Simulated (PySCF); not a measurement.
# How long does CAM-B3LYP take for ReO2Cl2?

ReO2Cl2 has 5 atoms, and is taken here with a charge of −1 and with spin multiplicity 1. A run at the CAM-B3LYP level (96 basis functions) took 10 s in PySCF, on 2 threads of an Intel Xeon Platinum 8259CL (Cascade Lake), building on an earlier run. Every run below took under a minute.

Neighbour distances: Re–Cl 2.38 Å, Re–O 1.72 Å. Single points with forces, run with PySCF 2.14.0. Settings: Re def2-SVP with ECP60, O def2-SVP, Cl def2-SVP (96 functions); density fitting; started from an earlier run. Each one ran with 2 threads of an Intel Xeon Platinum 8259CL (Cascade Lake).
- BLYP: 8.0 s; energy −1148.94451 hartree, HOMO–LUMO gap 1.43 eV
- revPBE: 10 s; energy −1148.83962 hartree, HOMO–LUMO gap 1.40 eV
- HF: 3.3 s; energy −1145.97817 hartree, HOMO–LUMO gap 11.69 eV
- CAM-B3LYP: 10 s; energy −1148.87773 hartree, HOMO–LUMO gap 6.46 eV

No ratio to BLYP is drawn for CAM-B3LYP, because of a start from an earlier run. The highest filled level lies above zero in at least one run, where the extra charge is then held only by the finite basis.

The CAM-B3LYP run was launched with `OMP_NUM_THREADS=2 python run.py`.

Each time is the wall time of a single run on a host shared with other jobs, which makes it rough. Results belong to these settings; their convergence is not shown here.
